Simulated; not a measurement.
# Si3H7O: results and run times by method

Si3H7O (SMILES [SiH3]O[SiH+][SiH3]) has 11 atoms, and is taken here with a charge of +1 and with spin multiplicity 3, which need not be its ground state. A run at the PBE0/def2-TZVPD level (232 basis functions) took 17 s, on 2 threads of an Arm Neoverse V2.

Neighbour distances: Si–Si 2.37 Å, Si–O 1.59 to 1.74 Å, Si–H 1.48 to 1.49 Å. Single point, computed with an electronic-structure code. Settings: def2-TZVPD (232 functions); unrestricted. PBE0 took 17 s on 2 threads of an Arm Neoverse V2. Result: energy −947.16027 hartree.

Another geometry was used too. Neighbour distances: Si–Si 2.36 Å, Si–O 1.57 to 1.71 Å, Si–H 1.45 to 1.47 Å. Single point, computed with an electronic-structure code. Settings: def2-SVP (103 functions); unrestricted; no search from other starts. r²SCAN-D4 took 4.2 s on 2 threads of an Arm Neoverse V2. Result: energy −947.08946 hartree.

The PBE0/def2-TZVPD run was launched with `dft run input.yaml --threads 2 --pin off --max-ram 4350MiB --events-out events.jsonl --progress --plain --runs-dir runs`.

Times are wall-clock times, each measured once on a host shared with other jobs, which makes it rough. The times of the program are those of a development build of December 2026. Unless noted, its times include a search for a lower state from other starts. Results belong to these settings; their convergence is not shown here.
